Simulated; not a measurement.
# Nb2MoS6 at 2 levels of theory: results, times and hardware

The system is a crystal of composition Nb2MoS6. A run at the r²SCAN level (9 atoms, 8×8×6 k mesh) needed 4.6 min, on 4 threads of an AMD EPYC (Zen 3). Every run below took under five minutes.

Cell: 9 atoms, space group C2/m, edges of 5.743, 5.743 and 7.038 Å, angles of 97.8°, 97.8° and 120°, 21.49 Å³ per atom. Single points with forces and stress, computed with an electronic-structure code. Settings: no spin polarisation. Hardware for each run: 4 threads of an AMD EPYC (Zen 3).

| Method | Basis | k mesh | Gap (eV) | Pressure (GPa) | Largest force (eV/Å) | Wall time | Notes |
| --- | --- | --- | --- | --- | --- | --- | --- |
| PBE | PAW, 420 eV | 4×4×4 | none | 0.1 | 0.051 | 8.6 s |  |
| r²SCAN | PAW, 500 eV | 8×8×6 | none | −0.7 | 0.182 | 4.6 min | also bands on a path, DOS, Bader charges, populations and fields on a grid |

No cost ratio is given, since the runs differ in settings.

The r²SCAN run was launched with `dft run input.yaml --threads 4 --pin off --max-ram 8192MiB --backend cpu --events-out ev --progress --plain --runs-dir out`.

Each time is the wall time of a single run on a host shared with other jobs, which makes it rough. The times of the program are those of a development build of December 2026. The results hold for the settings shown, and need not be converged.
